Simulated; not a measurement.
# C2HFI2 at 8 levels of theory: results, times and hardware

C2HFI2 (SMILES FC(I)=CI) has 6 atoms, and is taken here as neutral and with spin multiplicity 1. A run at the CCSD(T)/def2-TZVPP level (207 basis functions) finished in 20 s, on 4 threads of an AMD EPYC 9R45 (Zen 5).

Neighbour distances: C–I 2.05 to 2.07 Å, C–F 1.33 Å, C–C 1.32 Å, C–H 1.08 Å. Single points, computed with an electronic-structure code. Settings: core potential. Each one ran with 4 threads of an AMD EPYC 9R45 (Zen 5).

| Method | Basis | Energy (hartree) | Correlation energy (hartree) | HOMO–LUMO gap (eV) | Dipole (D) | Wall time | Notes |
| --- | --- | --- | --- | --- | --- | --- | --- |
| PBE-D4 | def2-TZVPP (207 functions) | −771.90353 | – | 3.65 | 0.42 | 0.85 s | also forces |
| r²SCAN-D4 | def2-TZVPP (207 functions) | −772.25380 | – | 4.05 | 0.41 | 1.4 s | also forces |
| B3LYP-D4 | def2-TZVPP (207 functions) | −772.30599 | – | 5.17 | 0.52 | 1.5 s | also forces |
| PBE0-D4 | def2-TZVPP (207 functions) | −771.95102 | – | 5.63 | – | 1.0 s |  |
| ωB97X-V | def2-TZVPP (207 functions) | −772.02307 | – | 9.96 | – | 2.5 s |  |
| B2PLYP | def2-TZVPP (207 functions) | −771.65150 | – | – | – | 2.0 s | 11 frozen orbitals |
| MP2 | def2-QZVPP (365 functions) | −771.05235 | −1.94613 | – | – | 6.5 s | 11 frozen orbitals |
| CCSD(T) | def2-TZVPP (207 functions) | −770.64831 | −1.55241 | – | – | 20 s | 11 frozen orbitals |

On like hardware and at like settings, B2PLYP/def2-TZVPP took about 2.0 times as long as PBE0-D4/def2-TZVPP, and CCSD(T)/def2-TZVPP about 20 times. No ratio to PBE0-D4/def2-TZVPP is drawn for MP2/def2-QZVPP, since the runs differ in settings.

The CCSD(T)/def2-TZVPP run was launched with `dft run in.yaml --threads 4 --pin off --events-out ev --progress --plain --max-ram 10444MiB`.

Each time is the wall time of a single run on a host shared with other jobs, which makes it rough. The program was a development build of December 2026, and later builds may differ in speed. Unless noted, its times include a search for a lower state from other starts. The results hold for the settings shown, and need not be converged.
